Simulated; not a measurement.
# The cost of calculations on Cd4S4

Cd4S4 has 8 atoms, and is taken here as neutral and with spin multiplicity 1. A run at the RPA@PBE/def2-TZVP level (308 basis functions) took 22 s, on 4 threads of an Arm Neoverse V2, building on an earlier run. Every run below took under a minute.

Neighbour distances: Cd–Cd 3.15 Å, Cd–S 2.59 Å. Single points, computed with an electronic-structure code. Settings: def2-TZVP (308 functions); no search from other starts; core potential; started from an earlier run. Each one ran with 4 threads of an Arm Neoverse V2.

| Method | Energy (hartree) | Correlation energy (hartree) | HOMO–LUMO gap (eV) | Wall time | Notes |
| --- | --- | --- | --- | --- | --- |
| PBE-D4 | −2263.48539 | – | 1.95 | 7.5 s | also forces |
| r²SCAN-D4 | −2264.26283 | – | 2.30 | 19 s |  |
| HF | −2257.85457 | – | 8.48 | 12 s |  |
| BHLYP-D4 | −2263.77521 | – | 5.12 | 17 s |  |
| PBE0-D4 | −2263.56678 | – | 3.62 | 18 s |  |
| r²SCANh-D4 | −2264.19356 | – | 2.92 | 25 s |  |
| MP2 | −2260.55383 | −2.69926 | – | 15 s | 20 frozen orbitals |
| RPA@PBE | −2261.42754 | −3.74802 | – | 22 s | 20 frozen orbitals |

No ratio to PBE-D4 is drawn for the higher levels, since the runs differ in settings.

The RPA@PBE run was launched with `dft run in.yaml --threads 4 --pin off --events-out ev --progress --plain --max-ram 4787MiB`.

Each time is the wall time of a single run on a shared host, where other jobs can slow it. The times of the program are those of a development build of December 2026. Results belong to these settings; their convergence is not shown here.
